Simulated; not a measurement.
# CsGa3: results and run times by method

The system is a crystal of composition CsGa3. A run at the PBE0 level (12 atoms, 4×4×4 k mesh) took 5.4 min, on 4 threads of an Intel Xeon Platinum 8488C (Sapphire Rapids).

Starting cell: 12 atoms, space group I-4m2, edges of 8.871 Å, angles of 137.7°, 137.7° and 61.4°, 26.07 Å³ per atom. Relaxations of cell and atoms, computed with an electronic-structure code. Settings: an 8×8×8 k mesh; no spin polarisation.
- PBE (plane waves to 420 eV with PAW): 1.8 min on 4 threads of an Intel Xeon 6975P-C (Granite Rapids); relaxed volume 27.20 Å³/atom, gap 0.03 eV
- r²SCAN (plane waves to 500 eV with PAW): 5.0 min on 4 threads of an Arm Neoverse V2; relaxed volume 26.04 Å³/atom, gap 0.32 eV

No ratio is drawn from the two times, since the runs differ in hardware and settings.

Another cell: 12 atoms, space group I-4m2, edges of 8.877 Å, angles of 137.8°, 137.8° and 61.3°, 26.05 Å³ per atom. Single point with forces, stress, DOS, Bader charges, populations and fields on a grid, computed with an electronic-structure code. Settings: plane waves to 420 eV with PAW (an earlier set); a 4×4×4 k mesh; no spin polarisation. PBE0 took 5.4 min on 4 threads of an Intel Xeon Platinum 8488C (Sapphire Rapids). Result: gap 1.29 eV, pressure 0.4 GPa, largest force 0.070 eV/Å.

The PBE0 run was launched with `dft run input.yaml --threads 4 --pin off --max-ram 10240MiB --backend cpu --events-out ev --progress --plain --runs-dir out`.

Times are wall-clock times, each measured once on a shared host, where other jobs can slow it. The times of the program are those of a development build of December 2026. Gaps are read on the k mesh, which can miss the band edges. Results belong to these settings; their convergence is not shown here.
